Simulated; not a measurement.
C2N2Te: results and run times by method

C2N2Te has 5 atoms, and is taken here with a charge of +1 and with spin multiplicity 2. A run at the PBE0-D4/def2-TZVP level (174 basis functions) finished in 3.4 s, on 4 threads of an Arm Neoverse V1, building on an earlier run. Every run below took under ten seconds.

Neighbour distances: C–Te 2.07 Å, C–N 1.16 Å. Single points, computed with an electronic-structure code. Settings: def2-TZVP (174 functions); unrestricted; no search from other starts; core potential; started from an earlier run. Each run used 4 threads of an Arm Neoverse V1.

Method     Energy (hartree)  Wall time
PBE-D4     −453.17140        2.3 s
r²SCAN-D4  −453.38032        6.0 s
PBE0-D4    −453.16701        3.4 s

No ratio to PBE-D4 is drawn for r²SCAN-D4 or PBE0-D4, because of a start from an earlier run.

The PBE0-D4 run was launched with:
    dft run in.yaml --threads 4 --pin off --events-out ev --progress --plain --max-ram 3916MiB

Each time is the wall time of a single run on a host shared with other jobs, which makes it rough. The times of the program are those of a development build of December 2026. Results belong to these settings; their convergence is not shown here.
